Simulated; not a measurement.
# The cost of calculations on YbSi3

The system is a crystal of composition YbSi3. A run at the r²SCAN level (4 atoms, 8×8×8 k mesh) finished in 7.3 s, on 2 threads of an Arm Neoverse V1.

Cell: 4 atoms, space group Pm-3m, edges of 4.067 Å, angles of 90°, 16.82 Å³ per atom. Single points with forces, stress and populations, run with an electronic-structure code. Settings: an 8×8×8 k mesh; no spin polarisation. Each one ran with 2 threads of an Arm Neoverse V1.

| Method | Basis | Gap (eV) | Pressure (GPa) | Wall time | Notes |
| --- | --- | --- | --- | --- | --- |
| LDA | PAW, 420 eV | none | −5.6 | 2.6 s |  |
| PBEsol | PAW, 420 eV | none | −3.6 | 2.9 s |  |
| r²SCAN | PAW, 500 eV | none | −1.0 | 7.3 s | also fields on a grid |

No ratio to LDA is drawn for r²SCAN, since the runs differ in settings.

The r²SCAN run was launched with `dft run input.yaml --threads 2 --pin off --max-ram 2662MiB --backend cpu --events-out ev --progress --plain --runs-dir out`.

Each time is the wall time of a single run on a shared host, where other jobs can slow it. The times of the program are those of a development build of December 2026. Results belong to these settings; their convergence is not shown here.
